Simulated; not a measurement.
# How long does r²SCAN take for TaCu3Te4?

The system is a crystal of composition TaCu3Te4. A relaxation of cell and atoms at the r²SCAN+rVV10 level (8 atoms, 6×6×6 k mesh) needed 90 s, on 4 threads of an Intel Xeon Platinum 8259CL (Cascade Lake). Every run below took under five minutes.

Starting cell: 8 atoms, space group I-43m, edges of 6.007 Å, angles of 109.5°, 20.86 Å³ per atom. Relaxation of cell and atoms, run with an electronic-structure code. Settings: plane waves to 500 eV with PAW; a 6×6×6 k mesh; no spin polarisation. r²SCAN+rVV10 took 90 s on 4 threads of an Intel Xeon Platinum 8259CL (Cascade Lake). Result: relaxed volume 22.61 Å³/atom, no gap.

Starting cell: 8 atoms, space group P1, edges of 5.974, 6.101 and 6.006 Å, angles of 110.2°, 108.9° and 109.4°, 21.04 Å³ per atom. Relaxation of cell and atoms, computed with an electronic-structure code. Settings: plane waves to 420 eV with PAW; a 4×4×4 k mesh; no spin polarisation. PBEsol took 3.5 min on 4 threads of an Intel Xeon Platinum 8259CL (Cascade Lake). Result: relaxed volume 19.89 Å³/atom, no gap.

The r²SCAN+rVV10 run was launched with `dft run input.yaml --threads 4 --pin off --max-ram 4608MiB --backend cpu --events-out ev --progress --plain --runs-dir out`.

Times are wall-clock times, each measured once on a shared host, where other jobs can slow it. The times of the program are those of a development build of December 2026. The results hold for the settings shown, and need not be converged.
